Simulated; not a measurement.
How long does r²SCAN take for LaTi31O63?

The system is a supercell of composition LaTi31O63. A run at the r²SCAN level (95 atoms, 1×1×1 k mesh) needed 5.5 s, on one NVIDIA H100 GPU and 4 threads of an AMD EPYC 7R13 (Zen 3). Every run below took under ten seconds.

Cell: 95 atoms, edges of 11.017, 11.017 and 13.134 Å, angles of 53.4°, 53.4° and 73.2°, 10.76 Å³ per atom. Single points with forces, computed with an electronic-structure code. Settings: spin-polarised; total moment held. Each one ran with one NVIDIA H100 GPU and 4 threads of an AMD EPYC 7R13 (Zen 3).

Method  Basis                         k mesh         Gap (eV)  Largest force (eV/Å)  Net moment (μB)  Wall time
PBE     PAW (an earlier set), 420 eV  1×1×1 shifted  0.13      0.121                 1.00             5.1 s
r²SCAN  PAW (an earlier set), 500 eV  1×1×1          0.15      0.339                 1.00             5.5 s

No ratio is drawn from the two times, since the runs differ in settings.

Times are wall-clock times, each measured once on a shared host, where other jobs can slow it. Other jobs may have used the GPU too. The program was a development build of December 2026, and later builds may differ in speed. With spin, its times can include a search for a lower state. Gaps lie between the cell's highest filled and lowest empty level on the k mesh. The 1×1×1 mesh is coarse, and a denser one would cost more. Some runs may not have reached the lowest state. The results hold for the settings shown, and need not be converged.
